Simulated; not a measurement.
# The cost of calculations on ZnBHO

ZnBHO (SMILES [BH]1[O][Zn]1) has 4 atoms, and is taken here as neutral and with spin multiplicity 1. A geometry optimisation at the PBE0/def2-TZVP level (116 basis functions) finished in 43 s, on 2 threads of an Arm Neoverse N1.

Neighbour distances at the start: Zn–O 1.69 Å, Zn–B 2.53 Å, B–O 1.51 Å, B–H 1.16 Å. Geometry optimisations, computed with an electronic-structure code.
- PBE-D4 (def2-SVP, 64 functions): 17 s on 2 threads of an Arm Neoverse V1; energy −1879.37007 hartree, dipole 2.17 D
- PBE0 (def2-TZVP, 116 functions; no search from other starts): 43 s on 2 threads of an Arm Neoverse N1; energy −1879.77349 hartree, dipole 2.86 D

No cost ratio is given, since the runs differ in hardware and settings.

The PBE0/def2-TZVP run was launched with `dft run input.yaml --threads 2 --pin off --max-ram 3072MiB --backend cpu --events-out ev --progress --plain --runs-dir out`.

Each time is the wall time of a single run on a host shared with other jobs, which makes it rough. The program was a development build of December 2026, and later builds may differ in speed. Unless noted, its times include a search for a lower state from other starts. Results belong to these settings; their convergence is not shown here.
